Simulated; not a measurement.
The cost of calculations on C3H9NSi2

C3H9NSi2 has 15 atoms, and is taken here as neutral and with spin multiplicity 1. A run at the CCSD(T)/def2-SVP level (137 basis functions) took 17 s, on 4 threads of an Arm Neoverse V1. Every run below took under a minute.

Neighbour distances include: Si–N 1.79 Å, Si–C 1.85 to 2.24 Å, C–N 1.41 to 1.43 Å, C–C 1.37 Å. Single points, computed with an electronic-structure code. Each one ran with 4 threads of an Arm Neoverse V1.

Method   Basis                       Energy (hartree)  Correlation energy (hartree)  Wall time  Notes
MP2      def2-TZVPP (334 functions)  −752.14448        −0.94407                      8.7 s      14 frozen orbitals
CCSD(T)  def2-SVP (137 functions)    −751.66695        −0.86598                      17 s       14 frozen orbitals

No ratio is drawn from the two times, since the runs differ in settings.

Another geometry was used too. Neighbour distances include: Si–N 1.77 Å, Si–C 1.87 to 2.32 Å, C–N 1.40 to 1.43 Å, C–C 1.36 Å. Single point, computed with an electronic-structure code. Settings: def2-SVP (137 functions); no search from other starts. r²SCAN-D4 took 2.1 s on 4 threads of an Arm Neoverse V1. Result: energy −752.95118 hartree.

The CCSD(T)/def2-SVP run was launched with:
    dft run input.yaml --threads 4 --pin off --max-ram 7830MiB --events-out events.jsonl --progress --plain --runs-dir runs

Times are wall-clock times, each measured once on a host shared with other jobs, which makes it rough. The program was a development build of December 2026, and later builds may differ in speed. Unless noted, its times include a search for a lower state from other starts. Results belong to these settings; their convergence is not shown here.
